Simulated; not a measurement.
# CH4BClSi at 6 levels of theory: results, times and hardware

CH4BClSi has 8 atoms, and is taken here as neutral and with spin multiplicity 1. A run at the CCSD(T)/def2-TZVPP level (202 basis functions) took 61 s, on 2 threads of an Arm Neoverse V1. Every run below took under five minutes.

Neighbour distances include: Si–Cl 2.09 Å, Si–C 1.91 Å, B–C 1.53 Å, C–H 1.09 to 1.10 Å. Single points, run with an electronic-structure code. Settings: def2-TZVPP (202 functions). Hardware for each run: 2 threads of an Arm Neoverse V1.

| Method | Energy (hartree) | Correlation energy (hartree) | HOMO–LUMO gap (eV) | Wall time | Notes |
| --- | --- | --- | --- | --- | --- |
| PBE-D4 | −814.66061 | – | – | 2.4 s |  |
| r²SCAN-D4 | −814.99032 | – | – | 5.5 s |  |
| B3LYP-D4 | −815.14945 | – | – | 3.2 s |  |
| PBE0-D4 | −814.73673 | – | 4.14 | 3.4 s |  |
| ωB97M-V | −815.01656 | – | – | 11 s |  |
| CCSD(T) | −813.99688 | −0.64153 | – | 61 s | 12 frozen orbitals |

On like hardware and at like settings, r²SCAN-D4 took about 2.3 times as long as PBE-D4, ωB97M-V about 4.4 times and CCSD(T) about 25 times.

The CCSD(T) run was launched with `dft run in.yaml --threads 2 --pin off --events-out ev --progress --plain --max-ram 4352MiB`.

Times are wall-clock times, each measured once on a shared host, where other jobs can slow it. The times of the program are those of a development build of December 2026. Unless noted, its times include a search for a lower state from other starts. The results hold for the settings shown, and need not be converged.
